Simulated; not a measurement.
# What PBE and CCSD(T) cost for S8

S8 has 8 atoms, and is taken here with a charge of +1 and with spin multiplicity 2. A run at the CCSD(T)/def2-TZVPP level (336 basis functions) needed 2.3 min, on one NVIDIA H100 GPU and 2 threads of an AMD EPYC 7R13 (Zen 3). Every run below took under five minutes.

Neighbour distances: S–S 2.04 Å. Single points, computed with an electronic-structure code. Settings: unrestricted. Each run used one NVIDIA H100 GPU and 2 threads of an AMD EPYC 7R13 (Zen 3).

| Method | Basis | Energy (hartree) | Correlation energy (hartree) | Wall time | Notes |
| --- | --- | --- | --- | --- | --- |
| PBE-D4 | def2-TZVPP (336 functions) | −3184.10470 | – | 58 s |  |
| r²SCAN-D4 | def2-TZVPP (336 functions) | −3185.19835 | – | 41 s |  |
| B3LYP-D4 | def2-TZVPP (336 functions) | −3185.54100 | – | 69 s |  |
| PBE0-D4 | def2-TZVPP (336 functions) | −3184.30626 | – | 33 s |  |
| ωB97M-V | def2-TZVPP (336 functions) | −3185.21280 | – | 1.9 min |  |
| B2PLYP | def2-TZVPP (336 functions) | −3184.36372 | – | 36 s | 40 frozen orbitals |
| MP2 | def2-QZVPP (560 functions) | −3181.61284 | −1.47878 | 85 s | 40 frozen orbitals |
| CCSD(T) | def2-TZVPP (336 functions) | −3181.57358 | −1.53291 | 2.3 min | 40 frozen orbitals |

No ratio to PBE-D4/def2-TZVPP is drawn for the higher levels, because of different settings or searches for a lower state.

The CCSD(T)/def2-TZVPP run was launched with `dft run in.yaml --threads 2 --pin off --events-out ev --progress --plain --max-ram 32768MiB --backend cuda --devices 0, --max-vram 18GiB`.

Each time is the wall time of a single run on a shared host, where other jobs can slow it. Other jobs may have used the GPU too. The program was a development build of December 2026, and later builds may differ in speed. Unless noted, its times include a search for a lower state from other starts. The results hold for the settings shown, and need not be converged.
